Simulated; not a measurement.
The cost of calculations on Zr7ZnO15

The system is a supercell of composition Zr7ZnO15 with a charge of −1 per cell. A run at the HSE06 level (23 atoms, 1×1×1 shifted k mesh) needed 41 s, on one NVIDIA H100 GPU and 2 threads of an AMD EPYC 7R13 (Zen 3), building on an earlier run. Every run below took under a minute.

Cell: 23 atoms, edges of 7.358 Å, angles of 121°, 121° and 88.2°, 12.05 Å³ per atom. Single points with forces, run with an electronic-structure code. Settings: a 1×1×1 shifted k mesh; spin-polarised; total moment held. Hardware for each run: one NVIDIA H100 GPU and 2 threads of an AMD EPYC 7R13 (Zen 3).

Method  Basis                         Gap (eV)  Largest force (eV/Å)  Net moment (μB)  Wall time  Notes
PBE     PAW (an earlier set), 550 eV  0.80      0.019                 1.00             6.6 s
r²SCAN  PAW (an earlier set), 500 eV  1.15      0.162                 1.00             11 s
HSE06   PAW (an earlier set), 420 eV  1.77      0.237                 1.00             41 s       started from an earlier run; also populations, field gradients and analysis of states

No ratio to PBE is drawn for r²SCAN or HSE06, since the runs differ in settings. At one k point in this cell, the results of HSE06 may be off.

Each time is the wall time of a single run on a host shared with other jobs, which makes it rough. Other jobs may have used the GPU too. The program was a development build of December 2026, and later builds may differ in speed. With spin, its times can include a search for a lower state. Gaps lie between the cell's highest filled and lowest empty level on the k mesh. The 1×1×1 mesh is coarse, and a denser one would cost more. The results hold for the settings shown, and need not be converged.
